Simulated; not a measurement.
# What PBE and PBE0 cost for C2H9BTe

C2H9BTe has 13 atoms, and is taken here with a charge of −1 and with spin multiplicity 2. A run at the PBE0-D4/def2-TZVPD level (251 basis functions) needed 18 s, on 4 threads of an Arm Neoverse V2, building on an earlier run. Every run below took under a minute.

Neighbour distances: C–Te 2.16 Å, B–Te 2.32 Å, C–H 1.10 Å, B–H 1.22 Å. Single points, computed with an electronic-structure code. Settings: unrestricted; core potential. Hardware for each run: 4 threads of an Arm Neoverse V2.

| Method | Basis | Energy (hartree) | Wall time | Notes |
| --- | --- | --- | --- | --- |
| PBE-D4 | def2-TZVPD (251 functions) | −374.34867 | 12 s | no search from other starts; started from an earlier run |
| r²SCAN-D4 | def2-TZVPD (251 functions) | −374.54313 | 24 s | no search from other starts; started from an earlier run |
| HF | def2-mTZVP (120 functions) | −372.61284 | 7.0 s | scalar-relativistic; also forces |
| PBE0-D4 | def2-TZVPD (251 functions) | −374.38547 | 18 s | no search from other starts; started from an earlier run |

No ratio to PBE-D4/def2-TZVPD is drawn for r²SCAN-D4/def2-TZVPD or PBE0-D4/def2-TZVPD, because of a start from an earlier run. The highest filled level lies above zero in at least one run, where the extra charge is then held only by the finite basis.

The PBE0-D4/def2-TZVPD run was launched with `dft run in.yaml --threads 4 --pin off --events-out ev --progress --plain --max-ram 3916MiB`.

Times are wall-clock times, each measured once on a shared host, where other jobs can slow it. The program was a development build of December 2026, and later builds may differ in speed. Unless noted, its times include a search for a lower state from other starts. Results belong to these settings; their convergence is not shown here.
